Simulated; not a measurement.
# Timings for CH2OSn2: HF and r²SCAN

CH2OSn2 (SMILES [CH2]1[O][Sn]#[Sn]1) has 6 atoms, and is taken here as neutral and with spin multiplicity 3, which need not be its ground state. A run at the r²SCAN-D4/def2-SVP level (90 basis functions) finished in 12 s, on 1 thread of an Intel Xeon at 2.5 GHz (Skylake/Cascade Lake). Every run below took under a minute.

Neighbour distances include: Sn–Sn 2.84 Å, Sn–O 2.06 Å, Sn–C 2.27 Å, C–O 1.40 Å. Single points, computed with an electronic-structure code. Settings: unrestricted. Each run used 1 thread of an Intel Xeon at 2.5 GHz (Skylake/Cascade Lake).
- r²SCAN-D4 (def2-SVP, 90 functions; no search from other starts; core potential): 12 s; energy −543.12036 hartree
- HF (STO-3G, 66 functions): 50 s; energy −12038.93803 hartree

No cost ratio is given, since the runs differ in settings.

The r²SCAN-D4/def2-SVP run was launched with `dft run input.yaml --threads 1 --pin off --max-ram 2610MiB --events-out events.jsonl --progress --plain --runs-dir runs`.

Times are wall-clock times, each measured once on a host shared with other jobs, which makes it rough. The program was a development build of December 2026, and later builds may differ in speed. Unless noted, its times include a search for a lower state from other starts. Results belong to these settings; their convergence is not shown here.
